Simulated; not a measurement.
# The cost of calculations on MgAl15O24

The system is a supercell of composition MgAl15O24. A run at the HSE06 level (40 atoms, 1×1×1 shifted k mesh) took 35 s, on one NVIDIA H100 GPU and 2 threads of an AMD EPYC 7R13 (Zen 3), building on an earlier run. Every run below took under a minute.

Cell: 40 atoms, edges of 5.181, 10.361 and 10.361 Å, angles of 55.3°, 8.76 Å³ per atom. Single points with forces, run with an electronic-structure code. Settings: a 1×1×1 shifted k mesh; spin-polarised; total moment held. Hardware for each run: one NVIDIA H100 GPU and 2 threads of an AMD EPYC 7R13 (Zen 3).

| Method | Basis | Gap (eV) | Largest force (eV/Å) | Net moment (μB) | Wall time | Notes |
| --- | --- | --- | --- | --- | --- | --- |
| PBE | PAW (an earlier set), 550 eV | 0.06 | 0.031 | 1.00 | 16 s |  |
| r²SCAN | PAW (an earlier set), 500 eV | 0.09 | 0.121 | 1.00 | 9.2 s |  |
| HSE06 | PAW (an earlier set), 420 eV | 0.56 | 0.176 | 1.00 | 35 s | started from an earlier run; also populations, field gradients and analysis of states |

No ratio to PBE is drawn for r²SCAN or HSE06, since the runs differ in settings. At one k point in this cell, the results of HSE06 may be off.

Each time is the wall time of a single run on a host shared with other jobs, which makes it rough. Other jobs may have used the GPU too. The program was a development build of December 2026, and later builds may differ in speed. With spin, its times can include a search for a lower state. Gaps lie between the cell's highest filled and lowest empty level on the k mesh. The 1×1×1 mesh is coarse, and a denser one would cost more. The results hold for the settings shown, and need not be converged.
